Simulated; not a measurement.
# The cost of calculations on C5H7BClN

C5H7BClN (SMILES CC#C[BH-](Cl)[N+]#CC) has 15 atoms, and is taken here as neutral and with spin multiplicity 1. A run at the CCSD(T)/def2-SVP level (151 basis functions) finished in 41 s, on 4 threads of an Arm Neoverse V1.

Neighbour distances include: B–Cl 1.87 Å, C–N 1.15 Å, C–C 1.22 to 1.45 Å, B–N 1.58 Å. Single points, computed with an electronic-structure code. Hardware for each run: 4 threads of an Arm Neoverse V1.
- MP2 (def2-TZVPP, 357 functions; 12 frozen orbitals): 11 s; energy −733.43840 hartree, correlation energy −1.28972 hartree
- CCSD(T) (def2-SVP, 151 functions; 12 frozen orbitals): 41 s; energy −732.83261 hartree, correlation energy −1.14312 hartree

No cost ratio is given, since the runs differ in settings.

Another geometry was used too. Neighbour distances include: B–Cl 1.88 Å, C–N 1.15 Å, C–C 1.20 to 1.45 Å, B–N 1.50 Å. Single point, computed with an electronic-structure code. Settings: def2-SVP (151 functions); no search from other starts. r²SCAN-D4 took 2.0 s on 4 threads of an Arm Neoverse V1. Result: energy −733.97716 hartree.

The CCSD(T)/def2-SVP run was launched with `dft run input.yaml --threads 4 --pin off --max-ram 7830MiB --events-out events.jsonl --progress --plain --runs-dir runs`.

Each time is the wall time of a single run on a host shared with other jobs, which makes it rough. The times of the program are those of a development build of December 2026. Unless noted, its times include a search for a lower state from other starts. The results hold for the settings shown, and need not be converged.
